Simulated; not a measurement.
# C3H11BS: results and run times by method

C3H11BS (SMILES [BH3-][S+](C)CC) has 16 atoms, and is taken here as neutral and with spin multiplicity 1. A run at the CCSD(T)/def2-SVP level (129 basis functions) took 15 s, on 2 threads of an Intel Xeon Platinum 8259CL (Cascade Lake). Every run below took under a minute.

Neighbour distances include: C–S 1.80 to 1.82 Å, B–S 1.94 Å, C–C 1.51 Å, C–H 1.10 Å. Single points, run with an electronic-structure code. Hardware for each run: 2 threads of an Intel Xeon Platinum 8259CL (Cascade Lake).
- MP2 (def2-TZVPP, 320 functions; 9 frozen orbitals): 11 s; energy −543.11778 hartree, correlation energy −0.85488 hartree
- CCSD(T) (def2-SVP, 129 functions; 9 frozen orbitals): 15 s; energy −542.75226 hartree, correlation energy −0.78982 hartree

No cost ratio is given, since the runs differ in settings.

Another geometry was used too. Neighbour distances include: C–S 1.82 to 1.83 Å, B–S 1.97 Å, C–C 1.52 Å, C–H 1.08 to 1.09 Å. Single point, computed with an electronic-structure code. Settings: def2-SVP (129 functions); no search from other starts. r²SCAN-D4 took 2.4 s on 2 threads of an Intel Xeon Platinum 8259CL (Cascade Lake). Result: energy −543.60782 hartree, HOMO–LUMO gap 6.75 eV.

The CCSD(T)/def2-SVP run was launched with `dft run input.yaml --threads 2 --pin off --max-ram 6090MiB --events-out events.jsonl --progress --plain --runs-dir runs`.

Times are wall-clock times, each measured once on a shared host, where other jobs can slow it. The program was a development build of December 2026, and later builds may differ in speed. Unless noted, its times include a search for a lower state from other starts. Results belong to these settings; their convergence is not shown here.
